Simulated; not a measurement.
# What HF and r²SCAN cost for CH3CuO2

CH3CuO2 has 7 atoms, and is taken here as neutral and with spin multiplicity 1. A run at the r²SCAN-D4/def2-SVP level (88 basis functions) needed 3.3 s, on 2 threads of an Arm Neoverse N1. Every run below took under ten seconds.

Neighbour distances include: Cu–O 1.86 to 2.21 Å, Cu–C 2.45 Å, C–O 1.34 to 1.46 Å, O–H 0.97 Å. Single points, computed with an electronic-structure code. Hardware for each run: 2 threads of an Arm Neoverse N1.

| Method | Basis | Energy (hartree) | Wall time | Notes |
| --- | --- | --- | --- | --- |
| r²SCAN-D4 | def2-SVP (88 functions) | −1830.35036 | 3.3 s | no search from other starts |
| HF | STO-3G (36 functions) | −1807.16894 | 2.2 s |  |

No cost ratio is given, since the runs differ in settings.

The r²SCAN-D4/def2-SVP run was launched with `dft run input.yaml --threads 2 --pin off --max-ram 4350MiB --events-out events.jsonl --progress --plain --runs-dir runs`.

Each time is the wall time of a single run on a host shared with other jobs, which makes it rough. The program was a development build of December 2026, and later builds may differ in speed. Unless noted, its times include a search for a lower state from other starts. The results hold for the settings shown, and need not be converged.
